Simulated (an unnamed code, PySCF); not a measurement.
The cost of calculations on C6H10

C6H10 (SMILES C=CC=C(C)C) has 16 atoms, and is taken here as neutral and with spin multiplicity 1. A run at the CCSD(T)/def2-SVP level (134 basis functions) needed 38 s in the unnamed code, on 2 threads of an Intel Xeon at 2.7 GHz.

Neighbour distances: C–C 1.33 to 1.50 Å, C–H 1.08 to 1.09 Å. NMR calculations with field gradients, run with PySCF 2.14.0 (with in-house routines). Settings: density fitting. Hardware for each run: 1 thread of an Arm Neoverse V1.

Method  Basis                    Mean C shielding (ppm)  Mean H shielding (ppm)  HOMO–LUMO gap (eV)  Notes
KT2     6-31G-J (112 functions)  104.3                   29.61                   4.01                also a triplet excitation
PBE0    IGLO-II (192 functions)  91.1                    28.49                   5.75                continuum solvent, methanol

Another geometry was used too. Neighbour distances: C–C 1.34 to 1.50 Å, C–H 1.09 to 1.11 Å. Single points, computed with the unnamed code. Hardware for each run: 2 threads of an Intel Xeon at 2.7 GHz.

Method   Basis                       Energy (hartree)  Correlation energy (hartree)  Wall time  Notes
MP2      def2-TZVPP (326 functions)  −234.08406        −1.00195                      26 s       6 frozen orbitals
CCSD(T)  def2-SVP (134 functions)    −233.75482        −0.92637                      38 s       6 frozen orbitals

No ratio is drawn from the two times, since the runs differ in settings.

Neighbour distances: C–C 1.33 to 1.50 Å, C–H 1.08 to 1.09 Å. Single point, computed with the unnamed code. Settings: def2-SVP (134 functions); no search from other starts. r²SCAN-D4 took 2.9 s on 2 threads of an Intel Xeon at 2.7 GHz. Result: energy −234.30194 hartree, HOMO–LUMO gap 4.21 eV.

The CCSD(T)/def2-SVP run was launched with:
    dft run input.yaml --threads 2 --pin off --max-ram 5220MiB --events-out events.jsonl --progress --plain --runs-dir runs

Each time is the wall time of a single run on a host shared with other jobs, which makes it rough. The unnamed code was a development build of December 2026, and later builds may differ in speed. Unless noted, its times include a search for a lower state from other starts. Results belong to these settings; their convergence is not shown here.
